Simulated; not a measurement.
# The cost of calculations on CH4B2S

CH4B2S has 8 atoms, and is taken here with a charge of +1 and with spin multiplicity 2. A run at the MP2/def2-QZVPP level (361 basis functions) needed 55 s, on 2 threads of an Arm Neoverse V1.

Neighbour distances include: C–S 1.85 Å, B–S 1.82 to 2.12 Å, B–C 1.57 Å, B–B 1.63 Å. Single points, computed with an electronic-structure code. Settings: unrestricted. Each run used 2 threads of an Arm Neoverse V1.

| Method | Basis | Energy (hartree) | Correlation energy (hartree) | Wall time | Notes |
| --- | --- | --- | --- | --- | --- |
| PBE-D4 | def2-TZVPP (191 functions) | −487.76639 | – | 6.5 s |  |
| r²SCAN-D4 | def2-TZVPP (191 functions) | −487.98569 | – | 13 s |  |
| B3LYP-D4 | def2-TZVPP (191 functions) | −488.10056 | – | 8.5 s |  |
| PBE0-D4 | def2-TZVPP (191 functions) | −487.81211 | – | 9.0 s |  |
| ωB97M-V | def2-TZVPP (191 functions) | −487.99132 | – | 48 s |  |
| B2PLYP | def2-TZVPP (191 functions) | −487.84553 | – | 14 s | 8 frozen orbitals |
| MP2 | def2-TZVPP (191 functions) | −487.28491 | −0.50507 | 9.0 s | 8 frozen orbitals |
| MP2 | def2-QZVPP (361 functions) | −487.33582 | −0.54080 | 55 s | 8 frozen orbitals |

No ratio to PBE-D4/def2-TZVPP is drawn for the higher levels, because of different settings or searches for a lower state.

The MP2/def2-QZVPP run was launched with `dft run in.yaml --threads 2 --pin off --events-out ev --progress --plain --max-ram 4352MiB`.

Each time is the wall time of a single run on a host shared with other jobs, which makes it rough. The times of the program are those of a development build of December 2026. Unless noted, its times include a search for a lower state from other starts. The results hold for the settings shown, and need not be converged.
